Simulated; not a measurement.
# Si15N16O8: results and run times by method

The system is a supercell of composition Si15N16O8. A run at the PBE0 level (39 atoms, 1×1×1 shifted k mesh) finished in 2.1 min, on 8 threads of an Arm Neoverse V1, building on an earlier run.

Cell: 39 atoms, edges of 7.355, 10.161 and 10.489 Å, angles of 41.7°, 66.8° and 71.5°, 12.28 Å³ per atom. Single points with forces, computed with an electronic-structure code. Settings: plane waves to 420 eV with PAW (an earlier set); a 1×1×1 shifted k mesh. Hardware for each run: 8 threads of an Arm Neoverse V1.
- PBEsol (no spin polarisation): 5.0 s; gap 0.02 eV, largest force 1.492 eV/Å
- PBE0 (spin-polarised; total moment held; started from an earlier run): 2.1 min; gap 2.78 eV, largest force 1.427 eV/Å, net moment 2.00 μB

No ratio is drawn from the two times, since the runs differ in settings. The forces show that the atoms are well away from equilibrium.

The PBE0 run was launched with `dft run input.yaml --threads 8 --pin off --max-ram 18841MiB --backend cpu --events-out ev --progress --plain --runs-dir out`.

Times are wall-clock times, each measured once on a host shared with other jobs, which makes it rough. The program was a development build of December 2026, and later builds may differ in speed. With spin, its times can include a search for a lower state. Gaps lie between the cell's highest filled and lowest empty level on the k mesh. The 1×1×1 mesh is coarse, and a denser one would cost more. The results hold for the settings shown, and need not be converged.
